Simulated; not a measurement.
# How long does CCSD(T) take for C4H16GeHfO5?

C4H16GeHfO5 has 27 atoms, and is taken here as neutral and with spin multiplicity 1. A run at the CCSD(T)/def2-TZVP level (445 basis functions) needed 65 s, on one NVIDIA H100 GPU and 4 threads of an AMD EPYC 7R13 (Zen 3). Every run below took under five minutes.

Neighbour distances include: Hf–O 1.93 to 2.20 Å, Ge–O 1.78 Å, C–O 1.38 to 1.39 Å, Hf–H 2.33 Å. The geometry comes from a search for a transition state. Single points, computed with an electronic-structure code. Settings: core potential. Each run used one NVIDIA H100 GPU and 4 threads of an AMD EPYC 7R13 (Zen 3).

| Method | Basis | Energy (hartree) | Dipole (D) | Wall time | Notes |
| --- | --- | --- | --- | --- | --- |
| LDA | def2-TZVPP | −2656.18252 | 0.82 | 4.0 s | also forces |
| PBE-D4 | def2-TZVPP | −2662.76018 | 0.85 | 4.2 s | also forces |
| B97M-V | def2-TZVPP | −2663.17520 | 0.98 | 6.3 s | also forces |
| r²SCAN-D4 | def2-TZVPP | −2663.40495 | 0.94 | 5.0 s | also forces |
| B3LYP-D4 | def2-TZVPP | −2663.78237 | 0.99 | 5.2 s | also forces |
| PBE0-D4 | def2-TZVPP | −2662.80177 | 1.02 | 4.8 s | also forces |
| ωB97M-V | def2-TZVPP | −2663.25524 | 1.11 | 8.2 s | also forces |
| PBE-QIDH | def2-TZVPP | −2662.31404 | – | 6.8 s |  |
| MP2 | def2-TZVPP | −2660.92223 | – | 4.0 s |  |
| CCSD(T) | def2-TZVP (445 functions) | −2660.98692 | – | 65 s |  |

No ratio to PBE-D4/def2-TZVPP is drawn for the higher levels, because of different settings or a GPU on a shared host.

Each time is the wall time of a single run on a host shared with other jobs, which makes it rough. Other jobs may have used the GPU too. The program was a development build of December 2026, and later builds may differ in speed. Unless noted, its times include a search for a lower state from other starts. Results belong to these settings; their convergence is not shown here.
